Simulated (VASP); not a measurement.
# Cd16SeS15: results and run times by method

The system is a supercell of composition Cd16SeS15. A run at the r²SCAN level (32 atoms, 3×3×2 k mesh) finished in 4.2 min in VASP, on one NVIDIA H100 GPU and 4 MPI ranks on an AMD EPYC 7R13 (Zen 3). Every run below took under five minutes.

Cell: 32 atoms, edges of 8.300, 8.300 and 13.474 Å, angles of 90°, 90° and 120°, 25.12 Å³ per atom. Single points with forces and stress, computed with VASP 6.6.1. Settings: a 3×3×2 k mesh; no spin polarisation.
- PBE (plane waves to 520 eV with PAW (Cd, S, Se)): 3.1 min on one NVIDIA H100 GPU and 1 MPI rank on an AMD EPYC 7R13 (Zen 3); gap 1.16 eV, pressure 2.9 GPa, largest force 0.013 eV/Å
- r²SCAN (plane waves to 440 eV with PAW (Cd, S, Se); also field gradients): 4.2 min on one NVIDIA H100 GPU and 4 MPI ranks on an AMD EPYC 7R13 (Zen 3); gap 1.61 eV, pressure 1.3 GPa, largest force 0.018 eV/Å

No cost ratio is given, since the runs differ in hardware and settings. The time of r²SCAN includes a first step with PBE, which took 2.0 min. A busy host probably lengthened the run of r²SCAN.

Each step of the r²SCAN run was launched with `mpirun -np 4 vasp_std > vasp.out`.

Times are wall-clock times, each measured once on a shared host, where other jobs can slow it. Other jobs may have used the GPU too. Gaps lie between the cell's highest filled and lowest empty level on the k mesh. Results belong to these settings; their convergence is not shown here.
